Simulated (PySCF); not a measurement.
Timings for C5H15NSi2: ωB97X-D and PBE0

C5H15NSi2 (SMILES CCCC1C[SiH2]N[SiH2]1) has 23 atoms, and is taken here as neutral and with spin multiplicity 1. An NMR calculation at the PBE0/pcSseg-1 level (225 basis functions) needed 90 s in PySCF, on 1 thread of an Arm Neoverse N1.

Neighbour distances include: Si–N 1.74 Å, Si–C 1.89 to 1.90 Å, C–C 1.52 to 1.54 Å, Si–H 1.50 Å. NMR calculations, computed with PySCF 2.14.0 (with in-house routines). Settings: pcSseg-1 (225 functions); density fitting. Each run used 1 thread of an Arm Neoverse N1.

Method   Mean C shielding (ppm)  Mean H shielding (ppm)  HOMO–LUMO gap (eV)  Wall time  Notes
PBE0     161.7                   29.22                   7.75                90 s       continuum solvent, chloroform; also field gradients
ωB97X-D  162.2                   29.43                   11.37               1.9 min

No cost ratio is given, since the runs differ in settings.

Each time is the wall time of a single run on a shared host, where other jobs can slow it. The results hold for the settings shown, and need not be converged.
